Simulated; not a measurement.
# Timings for MgZn3: PBE and r²SCAN

The system is a crystal of composition MgZn3. A run at the r²SCAN level (4 atoms, 12×8×8 k mesh) needed 3.0 min, on 1 thread of an Arm Neoverse N1.

Cell: 4 atoms, space group Pmm2, edges of 2.902, 4.676 and 4.882 Å, angles of 90°, 16.56 Å³ per atom. Single points with forces and stress, computed with an electronic-structure code. Settings: no spin polarisation.

| Method | Basis | k mesh | Gap (eV) | Pressure (GPa) | Largest force (eV/Å) | Wall time | Hardware | Notes |
| --- | --- | --- | --- | --- | --- | --- | --- | --- |
| PBE | PAW, 420 eV | 14×8×8 | none | −0.1 | 0.090 | 2.9 min | 1 thread, Intel Xeon Platinum 8259CL (Cascade Lake) | also analysis of states |
| r²SCAN | PAW, 500 eV | 12×8×8 | none | −3.3 | 0.135 | 3.0 min | 1 thread, Arm Neoverse N1 | also Bader charges and fields on a grid |

No cost ratio is given, since the runs differ in hardware and settings.

The r²SCAN run was launched with `dft run input.yaml --threads 1 --pin off --max-ram 2560MiB --backend cpu --events-out ev --progress --plain --runs-dir out`.

Each time is the wall time of a single run on a host shared with other jobs, which makes it rough. The program was a development build of December 2026, and later builds may differ in speed. Results belong to these settings; their convergence is not shown here.
